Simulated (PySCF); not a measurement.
# What KT2 and PBE0 cost for CH3FNSi

CH3FNSi has 7 atoms, and is taken here with a charge of −1 and with spin multiplicity 1. An NMR calculation at the PBE0/pcSseg-1 level (90 basis functions) finished in 6.6 s in PySCF, on 1 thread of an Arm Neoverse V2. Every run below took under a minute.

Neighbour distances: Si–F 1.74 Å, Si–C 1.95 Å, C–N 1.16 Å, Si–H 1.48 to 1.49 Å. NMR calculations, computed with PySCF 2.14.0 (with in-house routines). Settings: density fitting. Each one ran with 1 thread of an Arm Neoverse V2.

| Method | Basis | Mean C shielding (ppm) | Mean H shielding (ppm) | HOMO–LUMO gap (eV) | Wall time | Notes |
| --- | --- | --- | --- | --- | --- | --- |
| KT2 | cc-pVTZ (166 functions) | 60.4 | 26.67 | 6.71 | 15 s |  |
| PBE0 | pcSseg-1 (90 functions) | 37.6 | 26.98 | 9.17 | 6.6 s | also field gradients |

No ratio is drawn from the two times, since the runs differ in settings.

Times are wall-clock times, each measured once on a host shared with other jobs, which makes it rough. The results hold for the settings shown, and need not be converged.
